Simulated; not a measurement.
# What BLYP and CCSD(T) cost for C3H4FN

C3H4FN (SMILES C=C=C(N)F) has 9 atoms, and is taken here as neutral and with spin multiplicity 1. A run at the CCSD(T)/def2-TZVPP level (211 basis functions) finished in 2.3 min, on 2 threads of an Arm Neoverse V1. Every run below took under five minutes.

Neighbour distances include: C–F 1.34 Å, C–N 1.38 Å, C–C 1.30 to 1.31 Å, N–H 1.01 Å. Single points, computed with an electronic-structure code. Each run used 2 threads of an Arm Neoverse V1.

| Method | Basis | Energy (hartree) | Correlation energy (hartree) | HOMO–LUMO gap (eV) | Dipole (D) | Wall time | Notes |
| --- | --- | --- | --- | --- | --- | --- | --- |
| BLYP-D4 | def2-TZVPP (211 functions) | −271.30564 | – | 3.78 | – | 2.3 s |  |
| revPBE-D4 | def2-TZVPP (211 functions) | −271.29909 | – | 3.79 | – | 2.3 s |  |
| B97M-V | def2-TZVPP (211 functions) | −271.31708 | – | 4.37 | – | 11 s |  |
| r²SCAN-D4 | def2-TZVPP (211 functions) | −271.21862 | – | 4.18 | 2.28 | 5.5 s | also forces |
| HSE06-D4 | def2-TZVPP (211 functions) | −271.04909 | – | 5.21 | – | 3.4 s |  |
| PBE0-D4 | def2-TZVPP (211 functions) | −271.06259 | – | 5.99 | – | 3.1 s |  |
| r²SCAN0-D4 | def2-TZVPP (211 functions) | −271.18051 | – | 6.26 | – | 6.0 s |  |
| B2PLYP | def2-TZVPP (211 functions) | −271.15811 | – | – | – | 6.5 s | 5 frozen orbitals |
| MP2 | def2-QZVPP (405 functions) | −270.85837 | −0.99288 | – | – | 31 s | 5 frozen orbitals |
| RPA@PBE | def2-TZVPP (211 functions) | −271.25062 | −1.45094 | – | – | 6.5 s | 5 frozen orbitals |
| CCSD(T) | def2-TZVPP (211 functions) | −270.84196 | −0.98831 | – | – | 2.3 min | 5 frozen orbitals |

At the same numerical settings on the same kind of machine, B2PLYP/def2-TZVPP took about 2.8 times as long as BLYP-D4/def2-TZVPP, RPA@PBE/def2-TZVPP about 2.8 times and CCSD(T)/def2-TZVPP about 60 times. No ratio to BLYP-D4/def2-TZVPP is drawn for r²SCAN-D4/def2-TZVPP or MP2/def2-QZVPP, since the runs differ in settings.

The CCSD(T)/def2-TZVPP run was launched with `dft run in.yaml --threads 2 --pin off --events-out ev --progress --plain --max-ram 4352MiB`.

Each time is the wall time of a single run on a shared host, where other jobs can slow it. The program was a development build of December 2026, and later builds may differ in speed. Unless noted, its times include a search for a lower state from other starts. The results hold for the settings shown, and need not be converged.
